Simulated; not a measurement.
# HfH2O2I2: results and run times by method

HfH2O2I2 (SMILES [OH][Hf]([OH])([I])[I]) has 7 atoms, and is taken here as neutral and with spin multiplicity 1. A run at the CCSD(T)/def2-TZVPP level (246 basis functions) finished in 10 min, on 4 threads of an Arm Neoverse V2.

Neighbour distances: Hf–I 2.73 Å, Hf–O 1.89 Å, O–H 0.95 Å. Single points, run with an electronic-structure code. Settings: core potential. Hardware for each run: 4 threads of an Arm Neoverse V2.

| Method | Basis | Energy (hartree) | Correlation energy (hartree) | HOMO–LUMO gap (eV) | Dipole (D) | Wall time | Notes |
| --- | --- | --- | --- | --- | --- | --- | --- |
| BLYP-D4 | def2-TZVPP (246 functions) | −795.31156 | – | 4.13 | – | 3.1 s |  |
| revPBE-D4 | def2-TZVPP (246 functions) | −795.54286 | – | 4.22 | – | 2.8 s |  |
| B97M-V | def2-TZVPP (246 functions) | −795.38096 | – | 4.68 | – | 14 s |  |
| r²SCAN-D4 | def2-TZVPP (246 functions) | −795.64153 | – | 4.66 | 3.95 | 7.0 s | also forces |
| HSE06-D4 | def2-TZVPP (246 functions) | −795.30098 | – | 5.27 | – | 4.9 s |  |
| PBE0-D4 | def2-TZVPP (246 functions) | −795.31206 | – | 6.02 | – | 4.6 s |  |
| r²SCANh-D4 | def2-TZVPP (246 functions) | −795.59359 | – | 5.32 | – | 8.0 s |  |
| B2PLYP | def2-TZVPP (246 functions) | −794.92559 | – | – | – | 9.0 s | 10 frozen orbitals |
| MP2 | def2-QZVPP (419 functions) | −794.30384 | −2.22300 | – | – | 19 s | 10 frozen orbitals |
| RPA@PBE | def2-TZVPP (246 functions) | −794.40385 | −2.40709 | – | – | 9.5 s | 10 frozen orbitals |
| CCSD(T) | def2-TZVPP (246 functions) | −793.85057 | −1.77972 | – | – | 10 min | 10 frozen orbitals |

With matching settings and hardware, B2PLYP/def2-TZVPP took about 2.9 times as long as BLYP-D4/def2-TZVPP, RPA@PBE/def2-TZVPP about 3.1 times and CCSD(T)/def2-TZVPP about 200 times. No ratio to BLYP-D4/def2-TZVPP is drawn for r²SCAN-D4/def2-TZVPP or MP2/def2-QZVPP, since the runs differ in settings.

The CCSD(T)/def2-TZVPP run was launched with `dft run in.yaml --threads 4 --pin off --events-out ev --progress --plain --max-ram 11315MiB`.

Each time is the wall time of a single run on a shared host, where other jobs can slow it. The times of the program are those of a development build of December 2026. Unless noted, its times include a search for a lower state from other starts. Results belong to these settings; their convergence is not shown here.
